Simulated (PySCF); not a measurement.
How long does B3LYP take for CH8GeOSi?

CH8GeOSi (SMILES C[O][GeH2][SiH3]) has 12 atoms, and is taken here as neutral and with spin multiplicity 1. An NMR calculation at the B3LYP/pcSseg-2 level (290 basis functions) finished in 36 s in PySCF, on 1 thread of an Arm Neoverse V2. Every run below took under a minute.

Neighbour distances include: Ge–Si 2.38 Å, Ge–O 1.79 Å, C–O 1.40 Å, Ge–H 1.55 Å. NMR calculations, run with PySCF 2.14.0 (with in-house routines). Settings: pcSseg-2 (290 functions); density fitting. Each run used 1 thread of an Arm Neoverse V2.

Method     Mean C shielding (ppm)  Mean H shielding (ppm)  HOMO–LUMO gap (eV)  Wall time
B97-D      116.5                   27.28                   5.23                44 s
PBE        116.1                   27.01                   5.06                45 s
B3LYP      117.6                   27.36                   7.01                36 s
BHandHLYP  125.6                   27.57                   9.79                38 s
PBE0       123.4                   27.22                   7.44                38 s

With matching settings and hardware, PBE0 took about 0.84 times as long as PBE. A ratio under one can come from fewer iterations or a quieter host.

Each time is the wall time of a single run on a host shared with other jobs, which makes it rough. Results belong to these settings; their convergence is not shown here.
